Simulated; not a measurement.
Timings for CH2PSi: r²SCAN, CCSD(T) and more

CH2PSi (SMILES [SiH2+]C#P) has 5 atoms, and is taken here with a charge of +1 and with spin multiplicity 1. A run at the CCSD(T)/def2-TZVPP level (143 basis functions) took 26 s, on 1 thread of an Arm Neoverse N1.

Neighbour distances: C–P 1.57 Å, Si–C 1.76 Å, Si–H 1.48 Å. Single points, computed with an electronic-structure code. Hardware for each run: 1 thread of an Arm Neoverse N1.

Method   Basis                       Energy (hartree)  Correlation energy (hartree)  HOMO–LUMO gap (eV)  Wall time  Notes
PBE0     def2-TZVPD (141 functions)  −669.50917        –                             4.37                6.6 s      also forces
CCSD(T)  def2-TZVPP (143 functions)  −668.82767        −0.43133                      –                   26 s       11 frozen orbitals

No cost ratio is given, since the runs differ in settings.

Another geometry was used too. Neighbour distances: C–P 1.58 Å, Si–C 1.80 Å, Si–H 1.45 Å. Single point, run with an electronic-structure code. Settings: def2-SVP (60 functions); no search from other starts. r²SCAN-D4 took 2.1 s on 1 thread of an Arm Neoverse N1. Result: energy −669.47282 hartree.

The CCSD(T)/def2-TZVPP run was launched with:
    dft run input.yaml --threads 1 --pin off --max-ram 2610MiB --events-out events.jsonl --progress --plain --runs-dir runs

Each time is the wall time of a single run on a host shared with other jobs, which makes it rough. The program was a development build of December 2026, and later builds may differ in speed. Unless noted, its times include a search for a lower state from other starts. The results hold for the settings shown, and need not be converged.
